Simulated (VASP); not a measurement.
# How long does r²SCAN take for Mg7AgBr16?

The system is a supercell of composition Mg7AgBr16 with a charge of −1 per cell. A run at the r²SCAN level (24 atoms, 3×3×2 k mesh) needed 3.0 min in VASP, on one NVIDIA H100 GPU and 1 MPI rank on an AMD EPYC 7R13 (Zen 3).

Cell: 24 atoms, edges of 7.620, 7.620 and 12.520 Å, angles of 90°, 90° and 120°, 26.23 Å³ per atom. Single points with forces and stress, run with VASP 6.6.1. Settings: plane waves to 520 eV with PAW (Ag, Br, Mg); a 3×3×2 k mesh; no spin polarisation.

| Method | Largest force (eV/Å) | Wall time | Hardware | Notes |
| --- | --- | --- | --- | --- |
| PBE | 0.019 | 16 min | 1 MPI rank, Intel Xeon |  |
| r²SCAN | 0.125 | 3.0 min | 1 × NVIDIA H100 + 1 MPI rank, AMD EPYC 7R13 (Zen 3) | also field gradients |

No cost ratio is given, since the runs differ in hardware and settings. The time of r²SCAN includes a first step with PBE, which took 39 s.

Each step of the r²SCAN run was launched with `mpirun -np 1 vasp_std > vasp.out`.

Each time is the wall time of a single run on a host shared with other jobs, which makes it rough. Other jobs may have used the GPU too. Results belong to these settings; their convergence is not shown here.
